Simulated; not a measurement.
# Timings for Hg3S2Cl2: PBE and r²SCAN

The system is a crystal of composition Hg3S2Cl2. A run at the r²SCAN level (14 atoms, 4×4×4 k mesh) finished in 5.5 min, on 1 thread of an Intel Xeon Platinum 8375C (Ice Lake), building on an earlier run. Every run below took under ten minutes.

Starting cell: 14 atoms, space group I2_13, edges of 7.855 Å, angles of 109.5°, 26.65 Å³ per atom. Relaxation of cell and atoms, run with an electronic-structure code. Settings: plane waves to 420 eV with PAW; a 4×4×4 k mesh; no spin polarisation. PBE took 2.0 min on 1 thread of an Intel Xeon Platinum 8259CL (Cascade Lake). Result: relaxed volume 27.83 Å³/atom, gap 1.96 eV.

Another cell: 14 atoms, space group I2_13, edges of 7.707 Å, angles of 109.5°, 25.17 Å³ per atom. Single point with forces, stress, bands on a path, DOS, Bader charges, populations and fields on a grid, computed with an electronic-structure code. Settings: plane waves to 500 eV with PAW; a 4×4×4 k mesh; no spin polarisation; started from an earlier run. r²SCAN took 5.5 min on 1 thread of an Intel Xeon Platinum 8375C (Ice Lake). Result: gap 2.37 eV, pressure 0.1 GPa, largest force 0.687 eV/Å.

The forces show that the atoms are well away from equilibrium.

The r²SCAN run was launched with `dft run input.yaml --threads 1 --pin off --max-ram 2560MiB --backend cpu --events-out ev --progress --plain --runs-dir out`.

Times are wall-clock times, each measured once on a host shared with other jobs, which makes it rough. The program was a development build of December 2026, and later builds may differ in speed. Gaps are read on the k mesh, which can miss the band edges. The results hold for the settings shown, and need not be converged.
